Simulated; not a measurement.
# Timings for ZnSnSiF2: HF and r²SCAN

ZnSnSiF2 has 5 atoms, and is taken here as neutral and with spin multiplicity 1. A run at the r²SCAN-D4/def2-SVP level (103 basis functions) finished in 6.3 s, on 1 thread of an Arm Neoverse V2.

Neighbour distances: Sn–Si 2.71 Å, Sn–F 2.21 Å, Zn–Si 2.45 Å. Single points, computed with an electronic-structure code. Each run used 1 thread of an Arm Neoverse V2.
- r²SCAN-D4 (def2-SVP, 103 functions; no search from other starts; core potential): 6.3 s; energy −2482.32034 hartree, HOMO–LUMO gap 0.48 eV
- HF (STO-3G, 64 functions): 8.4 s; energy −8202.14674 hartree

No ratio is drawn from the two times, since the runs differ in settings.

The r²SCAN-D4/def2-SVP run was launched with `dft run input.yaml --threads 1 --pin off --max-ram 2610MiB --events-out events.jsonl --progress --plain --runs-dir runs`.

Each time is the wall time of a single run on a host shared with other jobs, which makes it rough. The program was a development build of December 2026, and later builds may differ in speed. Unless noted, its times include a search for a lower state from other starts. Results belong to these settings; their convergence is not shown here.
